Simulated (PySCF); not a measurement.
# What ωB97X and PBE0 cost for SiHCl3F

SiHCl3F (SMILES F[SiH-](Cl)(Cl)Cl) has 6 atoms, and is taken here with a charge of −1 and with spin multiplicity 1. An NMR calculation at the PBE0/pcSseg-1 level (118 basis functions) took 5.1 s in PySCF, on 1 thread of an Arm Neoverse V2. Every run below took under ten seconds.

Neighbour distances: Si–Cl 2.18 to 2.19 Å, Si–F 1.67 Å, Si–H 1.49 Å. NMR calculation, computed with PySCF 2.14.0 (with in-house routines). Settings: pcSseg-1 (118 functions); density fitting. PBE0 took 5.1 s on 1 thread of an Arm Neoverse V2. Result: mean H shielding 24.50 ppm, HOMO–LUMO gap 8.07 eV.

The geometry is the same as above. Single point, run with PySCF 2.14.0 (with in-house routines). Settings: ma-def2-TZVP (205 functions); density fitting; continuum solvent, dichloromethane. ωB97X-D3(BJ) took 6.1 s on 1 thread of an Arm Neoverse V2. Result: energy −1771.03112 hartree, HOMO–LUMO gap 11.23 eV.

Times are wall-clock times, each measured once on a shared host, where other jobs can slow it. The results hold for the settings shown, and need not be converged.
